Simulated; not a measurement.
# Timings for C5H8Cl2O: r²SCAN, CCSD(T) and more

C5H8Cl2O (SMILES C=C(O)C(C)C(Cl)Cl) has 16 atoms, and is taken here as neutral and with spin multiplicity 1. A run at the CCSD(T)/def2-SVP level (160 basis functions) needed 3.0 min, on 2 threads of an Arm Neoverse N1. Every run below took under five minutes.

Neighbour distances include: C–Cl 1.79 Å, C–O 1.36 Å, C–C 1.34 to 1.54 Å, O–H 0.97 Å. Single points, run with an electronic-structure code. Each one ran with 2 threads of an Arm Neoverse N1.

| Method | Basis | Energy (hartree) | Correlation energy (hartree) | Wall time | Notes |
| --- | --- | --- | --- | --- | --- |
| MP2 | def2-TZVPP (382 functions) | −1189.42095 | −1.46318 | 49 s | 16 frozen orbitals |
| CCSD(T) | def2-SVP (160 functions) | −1188.59868 | −1.26307 | 3.0 min | 16 frozen orbitals |

No cost ratio is given, since the runs differ in settings.

Another geometry was used too. Neighbour distances include: C–Cl 1.77 to 1.78 Å, C–O 1.36 Å, C–C 1.33 to 1.53 Å, O–H 0.96 Å. Single point, run with an electronic-structure code. Settings: def2-SVP (160 functions); no search from other starts. r²SCAN-D4 took 8.4 s on 2 threads of an Arm Neoverse N1. Result: energy −1190.24894 hartree, HOMO–LUMO gap 5.54 eV.

The CCSD(T)/def2-SVP run was launched with `dft run input.yaml --threads 2 --pin off --max-ram 5220MiB --events-out events.jsonl --progress --plain --runs-dir runs`.

Times are wall-clock times, each measured once on a host shared with other jobs, which makes it rough. The program was a development build of December 2026, and later builds may differ in speed. Unless noted, its times include a search for a lower state from other starts. The results hold for the settings shown, and need not be converged.
